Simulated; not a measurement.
# What PBE and CCSD(T) cost for CH6BNOS

CH6BNOS (SMILES BOC(N)S) has 11 atoms, and is taken here as neutral and with spin multiplicity 1. A run at the CCSD(T)/def2-TZVPP level (250 basis functions) needed 2.6 min, on 4 threads of an Arm Neoverse V1. Every run below took under five minutes.

Neighbour distances include: C–S 1.82 Å, C–O 1.43 Å, B–O 1.34 Å, C–N 1.41 Å. Single points, run with an electronic-structure code. Each run used 4 threads of an Arm Neoverse V1.

| Method | Basis | Energy (hartree) | Correlation energy (hartree) | HOMO–LUMO gap (eV) | Dipole (D) | Wall time | Notes |
| --- | --- | --- | --- | --- | --- | --- | --- |
| PBE-D4 | def2-TZVPP (250 functions) | −594.43948 | – | 4.29 | 1.21 | 2.5 s | also forces |
| r²SCAN-D4 | def2-TZVPP (250 functions) | −594.71115 | – | 4.91 | 1.31 | 4.8 s | also forces |
| B3LYP-D4 | def2-TZVPP (250 functions) | −594.88833 | – | 6.02 | 1.27 | 4.4 s | also forces |
| PBE0-D4 | def2-TZVPP (250 functions) | −594.48563 | – | 6.50 | – | 2.9 s |  |
| ωB97X-V | def2-TZVPP (250 functions) | −594.72880 | – | 11.05 | – | 7.5 s |  |
| B2PLYP | def2-TZVPP (250 functions) | −594.56566 | – | – | – | 5.5 s | 9 frozen orbitals |
| MP2 | def2-QZVPP (478 functions) | −593.99197 | −0.96710 | – | – | 23 s | 9 frozen orbitals |
| CCSD(T) | def2-TZVPP (250 functions) | −593.98596 | −0.98194 | – | – | 2.6 min | 9 frozen orbitals |

With matching settings and hardware, r²SCAN-D4/def2-TZVPP took about 1.9 times as long as PBE-D4/def2-TZVPP, and B3LYP-D4/def2-TZVPP about 1.8 times. No ratio to PBE-D4/def2-TZVPP is drawn for the other higher levels, since the runs differ in settings.

The CCSD(T)/def2-TZVPP run was launched with `dft run in.yaml --threads 4 --pin off --events-out ev --progress --plain --max-ram 10444MiB`.

Each time is the wall time of a single run on a shared host, where other jobs can slow it. The times of the program are those of a development build of December 2026. Unless noted, its times include a search for a lower state from other starts. Results belong to these settings; their convergence is not shown here.
